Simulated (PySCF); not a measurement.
# TlNH6O3: results and run times by method

TlNH6O3 has 11 atoms, and is taken here as neutral and with spin multiplicity 1. A run at the TPSSh level (112 basis functions) finished in 9.9 s in PySCF, on 2 threads of an Arm Neoverse V1, building on an earlier run.

Neighbour distances: Tl–O 2.09 to 2.11 Å, Tl–N 2.45 Å, O–H 0.97 Å, N–H 1.02 Å. Single points with forces, run with PySCF 2.14.0. Settings: Tl def2-SVP with ECP60, O def2-SVP, H def2-SVP, N def2-SVP (112 functions); density fitting; started from an earlier run. Each one ran with 2 threads of an Arm Neoverse V1.
- revPBE: 7.0 s; energy −456.29438 hartree, HOMO–LUMO gap 3.22 eV, dipole 2.97 D
- TPSSh: 9.9 s; energy −456.24271 hartree, HOMO–LUMO gap 4.42 eV, dipole 2.93 D

No ratio is drawn from the two times, because of a start from an earlier run.

The TPSSh run was launched with `OMP_NUM_THREADS=2 python run.py`.

Times are wall-clock times, each measured once on a host shared with other jobs, which makes it rough. Results belong to these settings; their convergence is not shown here.
